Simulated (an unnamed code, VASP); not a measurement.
# What PBEsol and r²SCAN cost for Ba4Hf3ZrO12

The system is a periodic cell of composition Ba4Hf3ZrO12. A run at the r²SCAN level (40 atoms, 1×1×1 shifted k mesh) took 48 min in VASP, with 1 MPI rank on an Intel Xeon Platinum 8259CL (Cascade Lake).

Cell: 40 atoms, edges of 8.324 Å, angles of 90°, 14.42 Å³ per atom. Single points with forces and stress, computed with VASP 6.6.1. Settings: a 1×1×1 shifted k mesh; no spin polarisation; symmetry off. Hardware for each run: 1 MPI rank on an Intel Xeon Platinum 8259CL (Cascade Lake).

| Method | Basis | Gap (eV) | Pressure (GPa) | Largest force (eV/Å) | Wall time |
| --- | --- | --- | --- | --- | --- |
| PBEsol | PAW (Ba_sv, Hf_pv, O, Zr_sv), 700 eV | 4.23 | −0.1 | 0.172 | 8.8 min |
| r²SCAN | PAW (Ba_sv, Hf_pv, O, Zr_sv), 770 eV | 4.84 | 2.3 | 0.254 | 48 min |

No cost ratio is given, since the runs differ in settings. The time of r²SCAN includes a first step with PBE, which took 12 min.

The cell is the same as above. Single point with forces, populations and analysis of states, run with the unnamed code. Settings: plane waves to 500 eV with PAW; a 1×1×1 shifted k mesh; no spin polarisation; symmetry off. r²SCAN result: gap 4.89 eV, largest force 0.071 eV/Å.

Each step of the r²SCAN (VASP) run was launched with `mpirun -np 1 vasp_std > vasp.out`.

Each time is the wall time of a single run on a shared host, where other jobs can slow it. Gaps are read on the k mesh, which can miss the band edges. The 1×1×1 mesh is coarse, and a denser one would cost more. The results hold for the settings shown, and need not be converged.
